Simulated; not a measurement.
# C4H6CrS4 at 2 levels of theory: results, times and hardware

C4H6CrS4 has 15 atoms, and is taken here with a charge of +1 and with spin multiplicity 2. A run at the r²SCAN-D4/def2-SVP level (189 basis functions) took 11 s, on 8 threads of an Arm Neoverse V2.

Neighbour distances include: Cr–S 2.05 to 2.25 Å, Cr–C 2.65 to 2.69 Å, C–S 1.72 to 1.73 Å, C–C 1.39 to 1.49 Å. Single points, run with an electronic-structure code. Settings: unrestricted. Each run used 8 threads of an Arm Neoverse V2.

| Method | Basis | Energy (hartree) | Wall time | Notes |
| --- | --- | --- | --- | --- |
| r²SCAN-D4 | def2-SVP (189 functions) | −2792.12742 | 11 s | no search from other starts |
| HF | STO-3G (80 functions) | −2758.16422 | 27 s |  |

No ratio is drawn from the two times, since the runs differ in settings. ⟨S²⟩ of the unrestricted determinant reaches 3.75, against 0.75 for a pure spin state.

The r²SCAN-D4/def2-SVP run was launched with `dft run input.yaml --threads 8 --pin off --max-ram 27840MiB --events-out events.jsonl --progress --plain --runs-dir runs`.

Times are wall-clock times, each measured once on a shared host, where other jobs can slow it. The times of the program are those of a development build of December 2026. Unless noted, its times include a search for a lower state from other starts. Results belong to these settings; their convergence is not shown here.
